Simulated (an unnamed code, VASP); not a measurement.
# Timings for CsCaH3: r²SCAN

The system is a crystal of composition CsCaH3. A relaxation of cell and atoms at the r²SCAN+rVV10 level (10 atoms, 4×4×4 k mesh) took 1.8 h in VASP, with 1 MPI rank on an Intel Xeon.

Starting cell: 10 atoms, space group R-3, edges of 7.200 Å, angles of 51.8°, 21.33 Å³ per atom. Relaxation of cell and atoms, run with VASP 6.6.1. Settings: plane waves to 550 eV with PAW (Ca_sv, Cs_sv, H); a 4×4×4 k mesh; no spin polarisation. r²SCAN+rVV10 took 1.8 h with 1 MPI rank on an Intel Xeon. Result: relaxed volume 21.94 Å³/atom, gap 3.50 eV.

The time of r²SCAN+rVV10 includes a first relaxation with PBE, which took 19 min.

Starting cell: 10 atoms, space group R-3, edges of 6.935 Å, angles of 53°, 19.74 Å³ per atom. Relaxation of cell and atoms, run with the unnamed code. Settings: plane waves to 420 eV with PAW; a 4×4×4 k mesh; no spin polarisation. PBEsol result: relaxed volume 21.33 Å³/atom, gap 3.05 eV.

Each step of the r²SCAN+rVV10 run was launched with `mpirun -np 1 vasp_std > vasp.out`.

Times are wall-clock times, each measured once on a shared host, where other jobs can slow it. Gaps are read on the k mesh, which can miss the band edges. Results belong to these settings; their convergence is not shown here.
